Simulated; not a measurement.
# What PBE and MP2 cost for GaBNH

GaBNH has 4 atoms, and is taken here as neutral and with spin multiplicity 1. A run at the MP2/def2-QZVPP level (233 basis functions) finished in 32 s, on 1 thread of an AMD EPYC 9R45 (Zen 5).

Neighbour distances: Ga–N 1.70 Å, Ga–B 1.91 Å, B–H 1.18 Å. Single points, run with an electronic-structure code.

| Method | Basis | Energy (hartree) | Correlation energy (hartree) | Wall time | Hardware | Notes |
| --- | --- | --- | --- | --- | --- | --- |
| BLYP | cc-pVDZ (60 functions) | −2004.87755 | – | 15 s | 1 thread, Arm Neoverse V2 | unrestricted |
| PBE | cc-pVDZ (60 functions) | −2004.42893 | – | 15 s | 1 thread, Arm Neoverse V2 | unrestricted |
| r²SCAN | cc-pVDZ (60 functions) | −2004.76433 | – | 37 s | 1 thread, Arm Neoverse V2 | unrestricted |
| HF | cc-pVDZ (60 functions) | −2002.76641 | – | 7.0 s | 1 thread, Arm Neoverse V2 | unrestricted |
| B3LYP | cc-pVDZ (60 functions) | −2004.86883 | – | 20 s | 1 thread, Arm Neoverse V2 | unrestricted |
| PBE0 | cc-pVDZ (60 functions) | −2004.46112 | – | 13 s | 1 thread, Arm Neoverse V2 | unrestricted |
| ωB97M-V | cc-pVDZ (60 functions) | −2004.66834 | – | 1.7 min | 1 thread, Arm Neoverse V2 | unrestricted |
| B2PLYP | cc-pVDZ (60 functions) | −2004.30673 | – | 20 s | 1 thread, Arm Neoverse V2 | 16 frozen orbitals; unrestricted |
| MP2 | def2-QZVPP (233 functions) | −2003.11904 | −0.36304 | 32 s | 1 thread, AMD EPYC 9R45 (Zen 5) | 16 frozen orbitals |
| RPA@PBE | cc-pVDZ (60 functions) | −2003.16983 | −0.51117 | 18 s | 1 thread, Arm Neoverse V2 | 16 frozen orbitals; unrestricted |

No ratio to PBE/cc-pVDZ is drawn for the higher levels, because of different hardware or settings or searches for a lower state. ⟨S²⟩ of the unrestricted determinant reaches 1.86, against 0.00 for a pure spin state.

The MP2/def2-QZVPP run was launched with `dft run in.yaml --threads 1 --pin off --events-out ev --progress --plain --max-ram 1843MiB`.

Times are wall-clock times, each measured once on a host shared with other jobs, which makes it rough. The program was a development build of December 2026, and later builds may differ in speed. Unless noted, its times include a search for a lower state from other starts. Results belong to these settings; their convergence is not shown here.
